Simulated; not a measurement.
CH2BrCl at 2 levels of theory: results, times and hardware

CH2BrCl (SMILES [ClH+][CH-]Br) has 5 atoms, and is taken here as neutral and with spin multiplicity 1. A run at the r²SCAN-D4/def2-SVP level (74 basis functions) finished in 1.6 s, on 1 thread of an Arm Neoverse V2. Every run below took under ten seconds.

Neighbour distances: C–Br 1.97 Å, C–Cl 1.81 Å, Cl–H 1.32 Å, C–H 1.10 Å. Single points, computed with an electronic-structure code. Hardware for each run: 1 thread of an Arm Neoverse V2.

Method     Basis                    Energy (hartree)  Wall time  Notes
r²SCAN-D4  def2-SVP (74 functions)  −3072.95797       1.6 s      no search from other starts
HF         STO-3G (34 functions)    −3037.56398       0.16 s

No ratio is drawn from the two times, since the runs differ in settings.

The r²SCAN-D4/def2-SVP run was launched with:
    dft run input.yaml --threads 1 --pin off --max-ram 2610MiB --events-out events.jsonl --progress --plain --runs-dir runs

Each time is the wall time of a single run on a host shared with other jobs, which makes it rough. The times of the program are those of a development build of December 2026. Unless noted, its times include a search for a lower state from other starts. The results hold for the settings shown, and need not be converged.
